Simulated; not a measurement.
# What r²SCAN and CCSD(T) cost for SnNO2F

SnNO2F (SMILES [O-][N+]1=[Sn]([F])[O]1) has 5 atoms, and is taken here as neutral and with spin multiplicity 1. A run at the CCSD(T)/def2-SVP level (82 basis functions) took 7.2 s, on 1 thread of an Intel Xeon 6975P-C (Granite Rapids).

Neighbour distances: Sn–F 1.96 Å, Sn–O 2.25 Å, Sn–N 2.36 Å, N–O 1.19 to 1.30 Å. Single points, run with an electronic-structure code. Settings: core potential. Each one ran with 1 thread of an Intel Xeon 6975P-C (Granite Rapids).

| Method | Basis | Energy (hartree) | Correlation energy (hartree) | Wall time | Notes |
| --- | --- | --- | --- | --- | --- |
| MP2 | def2-TZVPP (174 functions) | −518.27629 | −1.23387 | 4.5 s | 8 frozen orbitals |
| CCSD(T) | def2-SVP (82 functions) | −517.49999 | −0.85590 | 7.2 s | 8 frozen orbitals |

No cost ratio is given, since the runs differ in settings.

Another geometry was used too. Neighbour distances: Sn–F 2.06 Å, Sn–O 2.35 Å, Sn–N 2.30 Å, N–O 1.20 to 1.29 Å. Single point, run with an electronic-structure code. Settings: def2-SVP (82 functions); no search from other starts; core potential. r²SCAN-D4 took 1.0 s on 1 thread of an Intel Xeon 6975P-C (Granite Rapids). Result: energy −519.00934 hartree.

The CCSD(T)/def2-SVP run was launched with `dft run input.yaml --threads 1 --pin off --max-ram 2610MiB --events-out events.jsonl --progress --plain --runs-dir runs`.

Times are wall-clock times, each measured once on a shared host, where other jobs can slow it. The times of the program are those of a development build of December 2026. Unless noted, its times include a search for a lower state from other starts. Results belong to these settings; their convergence is not shown here.
